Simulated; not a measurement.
C3HSe at 2 levels of theory: results, times and hardware

C3HSe (SMILES [CH]=C=C=[Se]) has 5 atoms, and is taken here as neutral and with spin multiplicity 2. A run at the r²SCAN-D4/def2-SVP level (79 basis functions) took 14 s, on 1 thread of an Arm Neoverse V1. Every run below took under a minute.

Neighbour distances: C–Se 1.69 Å, C–C 1.23 to 1.31 Å, C–H 1.05 Å. Single points, computed with an electronic-structure code. Settings: unrestricted. Each one ran with 1 thread of an Arm Neoverse V1.

Method     Basis                    Energy (hartree)  Wall time  Notes
r²SCAN-D4  def2-SVP (79 functions)  −2515.87955       14 s       no search from other starts
HF         STO-3G (34 functions)    −2486.20422       1.8 s

No cost ratio is given, since the runs differ in settings. ⟨S²⟩ of the unrestricted determinant reaches 1.81, against 0.75 for a pure spin state.

The r²SCAN-D4/def2-SVP run was launched with:
    dft run input.yaml --threads 1 --pin off --max-ram 2610MiB --events-out events.jsonl --progress --plain --runs-dir runs

Times are wall-clock times, each measured once on a host shared with other jobs, which makes it rough. The times of the program are those of a development build of December 2026. Unless noted, its times include a search for a lower state from other starts. Results belong to these settings; their convergence is not shown here.
